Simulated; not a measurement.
# Timings for Ga13As13H30: PBE, PBE0 and more

Ga13As13H30 has 56 atoms, and is taken here as neutral and with spin multiplicity 1. A run at the PBE0-D4/def2-SVP level (982 basis functions) finished in 24 s, on one NVIDIA H100 GPU and 11 threads of an AMD EPYC 7R13 (Zen 3), building on an earlier run.

Neighbour distances: Ga–As 2.43 to 2.53 Å, As–H 1.53 Å, Ga–H 1.58 Å. Single points, computed with an electronic-structure code. Settings: no search from other starts; density fitting. Each run used one NVIDIA H100 GPU and 11 threads of an AMD EPYC 7R13 (Zen 3).

| Method | Basis | Energy (hartree) | HOMO–LUMO gap (eV) | Dipole (D) | Wall time | Notes |
| --- | --- | --- | --- | --- | --- | --- |
| PBE-D4 | def2-SVP (982 functions) | −54093.49710 | 3.60 | – | 14 s | started from an earlier run |
| r²SCAN-D4 | def2-SVP (982 functions) | −54101.51244 | 3.99 | – | 8.5 s | started from an earlier run |
| HF | 6-31G (762 functions) | −54056.07652 | 10.27 | – | 8.5 s |  |
| B3LYP-D4 | 6-31G (762 functions) | −54100.58677 | 4.95 | – | 9.0 s |  |
| PBE0-D4 | def2-SVP (982 functions) | −54094.92517 | 5.24 | 8.94 | 24 s | started from an earlier run; also forces |

No ratio to PBE-D4/def2-SVP is drawn for r²SCAN-D4/def2-SVP, B3LYP-D4/6-31G or PBE0-D4/def2-SVP, because of different settings or a start from an earlier run.

The PBE0-D4/def2-SVP run was launched with `dft run in.yaml --threads 11 --pin off --events-out ev --progress --plain --max-ram 174080MiB --backend cuda --devices 0, --max-vram 75GiB`.

Each time is the wall time of a single run on a host shared with other jobs, which makes it rough. The times of the program are those of a development build of December 2026. The results hold for the settings shown, and need not be converged.
